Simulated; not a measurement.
# How long does r²SCAN take for MgCo6P4?

The system is a crystal of composition MgCo6P4. A run at the r²SCAN level (11 atoms, 5×5×9 k mesh) needed 34 s, on 4 threads of an Arm Neoverse V1. Every run below took under a minute.

Cell: 11 atoms, space group P-6m2, edges of 6.609, 6.609 and 3.380 Å, angles of 90°, 90° and 120°, 11.62 Å³ per atom. Single points with forces, stress and fields on a grid, run with an electronic-structure code. Settings: a 5×5×9 k mesh; no spin polarisation. Each run used 4 threads of an Arm Neoverse V1.

| Method | Basis | Gap (eV) | Pressure (GPa) | Largest force (eV/Å) | Wall time |
| --- | --- | --- | --- | --- | --- |
| PBE | PAW (an earlier set), 420 eV | none | −3.7 | 0.334 | 14 s |
| r²SCAN | PAW (an earlier set), 500 eV | none | −9.1 | 0.174 | 34 s |

No cost ratio is given, since the runs differ in settings.

The r²SCAN run was launched with `dft run input.yaml --threads 4 --pin off --max-ram 10240MiB --backend cpu --events-out ev --progress --plain --runs-dir out`.

Times are wall-clock times, each measured once on a host shared with other jobs, which makes it rough. The times of the program are those of a development build of December 2026. Results belong to these settings; their convergence is not shown here.
